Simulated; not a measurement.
# What PBE and CCSDT(Q) cost for GeSiF

GeSiF has 3 atoms, and is taken here with a charge of +1 and with spin multiplicity 3, which need not be its ground state. A run at the CCSDT(Q)/cc-pVDZ level (59 basis functions) needed 61 s, on 1 thread of an Arm Neoverse V2. Every run below took under five minutes.

Neighbour distances: Ge–Si 2.40 Å, Si–F 1.61 Å. Single points, computed with an electronic-structure code. Settings: cc-pVDZ (59 functions). Each run used 1 thread of an Arm Neoverse V2.

| Method | Energy (hartree) | Correlation energy (hartree) | Wall time | Notes |
| --- | --- | --- | --- | --- |
| PBE | −2465.43918 | – | 4.4 s | unrestricted |
| r²SCAN | −2465.90349 | – | 13 s | unrestricted |
| HF | −2463.42770 | – | 3.7 s | unrestricted |
| HSE06 | −2465.49939 | – | 6.5 s | unrestricted |
| PBE0 | −2465.50818 | – | 3.4 s | unrestricted |
| ωB97M-V | −2465.83784 | – | 16 s | unrestricted |
| B2PLYP | −2465.37961 | – | 5.5 s | 20 frozen orbitals; unrestricted |
| MP2 | −2481.48402 | −0.32295 | 6.5 s | 15 frozen orbitals; restricted open-shell; scalar-relativistic |
| RPA@PBE | −2463.89320 | −0.51115 | 6.5 s | 20 frozen orbitals; unrestricted |
| CCSD(T) | −2463.76307 | −0.33537 | 14 s | 20 frozen orbitals; unrestricted |
| CCSDT(Q) | −2463.76576 | −0.33806 | 61 s | 20 frozen orbitals; unrestricted |

No ratio to PBE is drawn for the higher levels, because of different settings or searches for a lower state. CCSDT(Q) lies 2.69 millihartree below CCSD(T).

The CCSDT(Q) run was launched with `dft run in.yaml --threads 1 --pin off --events-out ev --progress --plain --max-ram 2393MiB`.

Times are wall-clock times, each measured once on a host shared with other jobs, which makes it rough. The times of the program are those of a development build of December 2026. Unless noted, its times include a search for a lower state from other starts. The results hold for the settings shown, and need not be converged.
